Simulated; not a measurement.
How long does r²SCAN take for Au3Cu?

The system is a crystal of composition Au3Cu. A run at the r²SCAN level (8 atoms, 6×6×8 k mesh) finished in 40 s, on 1 thread of an Intel Xeon at 2.7 GHz.

Starting cell: 8 atoms, space group P6_3/mmc, edges of 5.639, 5.639 and 4.704 Å, angles of 90°, 90° and 120°, 16.19 Å³ per atom. Relaxation of cell and atoms, computed with an electronic-structure code. Settings: plane waves to 420 eV with PAW; a 12×12×8 k mesh; no spin polarisation. PBE took 2.0 min on 1 thread of an AMD EPYC 9B45 (Zen 5). Result: relaxed volume 16.59 Å³/atom, no gap.

Another cell: 8 atoms, space group P6_3/mmc, edges of 5.695, 5.695 and 4.726 Å, angles of 90°, 90° and 120°, 16.59 Å³ per atom. Single point with forces and stress, run with an electronic-structure code. Settings: plane waves to 500 eV with PAW; a 6×6×8 k mesh; no spin polarisation. r²SCAN took 40 s on 1 thread of an Intel Xeon at 2.7 GHz. Result: no gap, pressure −3.7 GPa, largest force 0.034 eV/Å.

The r²SCAN run was launched with:
    dft run input.yaml --threads 1 --pin off --max-ram 2560MiB --backend cpu --events-out ev --progress --plain --runs-dir out

Each time is the wall time of a single run on a host shared with other jobs, which makes it rough. The times of the program are those of a development build of December 2026. The results hold for the settings shown, and need not be converged.
